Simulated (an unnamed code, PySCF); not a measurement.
Timings for C2H9NZn: PBE, CCSD(T) and more

C2H9NZn has 13 atoms, and is taken here as neutral and with spin multiplicity 1. A run at the CCSD(T)/def2-TZVPP level (283 basis functions) finished in 3.3 min in the unnamed code, on 8 threads of an Arm Neoverse V1.

Neighbour distances: Zn–N 1.83 Å, Zn–C 1.93 Å, N–H 1.01 Å, C–H 1.09 Å. No bond of normal length joins CH5NZn and CH4, which come within 2.89 Å. The geometry need not be a minimum. Single points, computed with the unnamed code. Hardware for each run: 8 threads of an Arm Neoverse V1.

Method     Basis                       Energy (hartree)  Correlation energy (hartree)  HOMO–LUMO gap (eV)  Wall time  Notes
LDA        def2-TZVPP (283 functions)  −1911.69129       –                             –                   1.0 s
PBE-D4     def2-TZVPP (283 functions)  −1915.38795       –                             –                   1.5 s
B97M-V     def2-TZVPP (283 functions)  −1915.47488       –                             –                   7.0 s
r²SCAN-D4  def2-TZVPP (283 functions)  −1915.74273       –                             –                   2.9 s
HF         STO-3G (42 functions)       −1891.00611       –                             –                   0.45 s
B3LYP-D4   def2-TZVPP (283 functions)  −1915.91656       –                             –                   2.1 s
PBE0-D4    def2-TZVPP (283 functions)  −1915.42526       –                             6.64                2.3 s
ωB97M-V    def2-TZVPP (283 functions)  −1915.65458       –                             –                   7.5 s
PBE-QIDH   def2-TZVPP (283 functions)  −1915.15777       –                             –                   7.5 s      12 frozen orbitals
MP2        def2-QZVPP (541 functions)  −1914.52565       −1.19840                      –                   23 s       12 frozen orbitals
RPA@PBE    def2-TZVPP (283 functions)  −1914.88588       −1.67396                      –                   6.5 s      12 frozen orbitals
CCSD(T)    def2-TZVPP (283 functions)  −1914.43042       −1.15229                      –                   3.3 min    12 frozen orbitals

With matching settings and hardware, PBE-QIDH/def2-TZVPP took about 5.0 times as long as PBE-D4/def2-TZVPP, RPA@PBE/def2-TZVPP about 4.3 times and CCSD(T)/def2-TZVPP about 130 times. No ratio to PBE-D4/def2-TZVPP is drawn for MP2/def2-QZVPP, since the runs differ in settings.

Another geometry was used too. Neighbour distances include: Zn–N 2.00 Å, Zn–C 1.95 to 2.27 Å, Zn–H 1.88 Å, N–H 1.01 Å. The geometry comes from a search for a transition state. Single points, run with PySCF 2.14.0. Settings: density fitting. Hardware for each run: 2 threads of an Intel Xeon Platinum 8259CL (Cascade Lake).

Method     Basis                       Energy (hartree)  Correlation energy (hartree)  HOMO–LUMO gap (eV)  Dipole (D)  Notes
PBE-D4     def2-TZVPP (283 functions)  −1915.33479       –                             4.42                1.56
r²SCAN-D4  def2-TZVPP (283 functions)  −1915.68749       –                             5.06                1.60
B3LYP-D4   def2-TZVPP (283 functions)  −1915.85460       –                             5.85                1.61
PBE-QIDH   def2-TZVPP (283 functions)  −1915.21679       –                             –                   –           8 frozen orbitals
MP2        def2-TZVPP (283 functions)  −1914.66960       −1.46962                      –                   –           8 frozen orbitals
CCSD(T)    def2-SVP (118 functions)    −1913.73447       −0.93258                      –                   –           8 frozen orbitals

The CCSD(T)/def2-TZVPP run was launched with:
    dft run in.yaml --threads 8 --pin off --events-out ev --progress --plain --max-ram 19148MiB

Each time is the wall time of a single run on a host shared with other jobs, which makes it rough. The unnamed code was a development build of December 2026, and later builds may differ in speed. Unless noted, its times include a search for a lower state from other starts. Results belong to these settings; their convergence is not shown here.
